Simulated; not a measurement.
# How long does CCSD(T) take for C2H6KSi?

C2H6KSi (SMILES C[Si](C)[K]) has 10 atoms, and is taken here as neutral and with spin multiplicity 2. A run at the CCSD(T)/def2-SVP level (100 basis functions) needed 26 s, on 2 threads of an Arm Neoverse V1. Every run below took under a minute.

Neighbour distances: K–Si 3.13 Å, Si–C 1.93 Å, C–H 1.10 to 1.11 Å. Single points, run with an electronic-structure code. Settings: unrestricted. Each run used 2 threads of an Arm Neoverse V1.

| Method | Basis | Energy (hartree) | Correlation energy (hartree) | Dipole (D) | Wall time | Notes |
| --- | --- | --- | --- | --- | --- | --- |
| PBE0 | def2-TZVPD (207 functions) | −968.85234 | – | 8.92 | 18 s | also forces |
| MP2 | def2-TZVPP (221 functions) | −967.95579 | −0.63327 | – | 12 s | 12 frozen orbitals |
| CCSD(T) | def2-SVP (100 functions) | −967.55168 | −0.49423 | – | 26 s | 12 frozen orbitals |

No ratio to PBE0/def2-TZVPD is drawn for MP2/def2-TZVPP or CCSD(T)/def2-SVP, since the runs differ in settings.

Another geometry was used too. Neighbour distances: K–Si 3.11 Å, Si–C 1.92 Å, C–H 1.09 Å. Single point, run with an electronic-structure code. Settings: def2-SVP (100 functions); unrestricted; no search from other starts. r²SCAN-D4 took 4.8 s on 2 threads of an Arm Neoverse V1. Result: energy −968.86062 hartree.

The CCSD(T)/def2-SVP run was launched with `dft run input.yaml --threads 2 --pin off --max-ram 4350MiB --events-out events.jsonl --progress --plain --runs-dir runs`.

Each time is the wall time of a single run on a shared host, where other jobs can slow it. The program was a development build of December 2026, and later builds may differ in speed. Unless noted, its times include a search for a lower state from other starts. Results belong to these settings; their convergence is not shown here.
